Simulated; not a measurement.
# C4H11NSi: results and run times by method

C4H11NSi (SMILES C=C[Si](C)(C)N) has 17 atoms, and is taken here as neutral and with spin multiplicity 1. A run at the CCSD(T)/def2-SVP level (143 basis functions) took 13 s, on 2 threads of an Intel Xeon 6975P-C (Granite Rapids).

Neighbour distances include: Si–N 1.76 Å, Si–C 1.88 to 1.90 Å, C–C 1.35 Å, N–H 1.02 Å. Single points, computed with an electronic-structure code. Each run used 2 threads of an Intel Xeon 6975P-C (Granite Rapids).

| Method | Basis | Energy (hartree) | Correlation energy (hartree) | Wall time | Notes |
| --- | --- | --- | --- | --- | --- |
| MP2 | def2-TZVPP (351 functions) | −502.41310 | −1.02277 | 9.9 s | 10 frozen orbitals |
| CCSD(T) | def2-SVP (143 functions) | −501.97507 | −0.93185 | 13 s | 10 frozen orbitals |

No cost ratio is given, since the runs differ in settings.

Another geometry was used too. Neighbour distances include: Si–N 1.73 Å, Si–C 1.90 Å, C–C 1.32 Å, N–H 1.01 Å. Single point, run with an electronic-structure code. Settings: def2-SVP (143 functions); no search from other starts. r²SCAN-D4 took 1.7 s on 2 threads of an Intel Xeon 6975P-C (Granite Rapids). Result: energy −502.91063 hartree, HOMO–LUMO gap 4.90 eV.

The CCSD(T)/def2-SVP run was launched with `dft run input.yaml --threads 2 --pin off --max-ram 5220MiB --events-out events.jsonl --progress --plain --runs-dir runs`.

Times are wall-clock times, each measured once on a shared host, where other jobs can slow it. The program was a development build of December 2026, and later builds may differ in speed. Unless noted, its times include a search for a lower state from other starts. Results belong to these settings; their convergence is not shown here.
